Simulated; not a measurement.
What HF and r²SCAN cost for CH6ClInSn

CH6ClInSn has 10 atoms, and is taken here as neutral and with spin multiplicity 1. A run at the r²SCAN-D4/def2-SVP level (114 basis functions) needed 1.9 s, on 2 threads of an Intel Xeon Platinum 8488C (Sapphire Rapids). Every run below took under ten seconds.

Neighbour distances include: In–Sn 3.07 Å, Sn–Cl 2.76 Å, In–Cl 2.35 Å, Sn–C 2.23 Å. Single points, computed with an electronic-structure code. Each run used 2 threads of an Intel Xeon Platinum 8488C (Sapphire Rapids).

Method     Basis                     Energy (hartree)  HOMO–LUMO gap (eV)  Wall time  Notes
r²SCAN-D4  def2-SVP (114 functions)  −906.27600        3.16                1.9 s      no search from other starts; core potential
HF         STO-3G (74 functions)     −12141.73393      –                   1.2 s

No cost ratio is given, since the runs differ in settings.

The r²SCAN-D4/def2-SVP run was launched with:
    dft run input.yaml --threads 2 --pin off --max-ram 4350MiB --events-out events.jsonl --progress --plain --runs-dir runs

Each time is the wall time of a single run on a host shared with other jobs, which makes it rough. The program was a development build of December 2026, and later builds may differ in speed. Unless noted, its times include a search for a lower state from other starts. The results hold for the settings shown, and need not be converged.
